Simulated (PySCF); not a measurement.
# What BP86 and B3LYP cost for DyH10O5

DyH10O5 has 16 atoms, and is taken here with a charge of +3 and with spin multiplicity 1. A run at the B3LYP level (153 basis functions) finished in 8.7 s in PySCF, on 4 threads of an Arm Neoverse V2, building on an earlier run. Every run below took under ten seconds.

Neighbour distances: Dy–O 2.30 to 2.33 Å, O–H 0.99 Å. Single points with forces, computed with PySCF 2.14.0. Settings: Dy lcecp-1-SVP with ECP55, O def2-SVP, H def2-SVP (153 functions); density fitting; 9 f electrons in the core, outside the multiplicity; started from an earlier run. Each one ran with 4 threads of an Arm Neoverse V2.
- BP86: 7.1 s; energy −418.10673 hartree, HOMO–LUMO gap 6.56 eV
- revPBE: 7.7 s; energy −417.95694 hartree, HOMO–LUMO gap 6.62 eV
- B3LYP: 8.7 s; energy −418.07050 hartree, HOMO–LUMO gap 8.87 eV
- PBE0: 8.7 s; energy −417.64049 hartree, HOMO–LUMO gap 9.44 eV

No ratio to BP86 is drawn for B3LYP or PBE0, because of a start from an earlier run.

The B3LYP run was launched with `OMP_NUM_THREADS=4 python run.py`.

Times are wall-clock times, each measured once on a shared host, where other jobs can slow it. The results hold for the settings shown, and need not be converged.
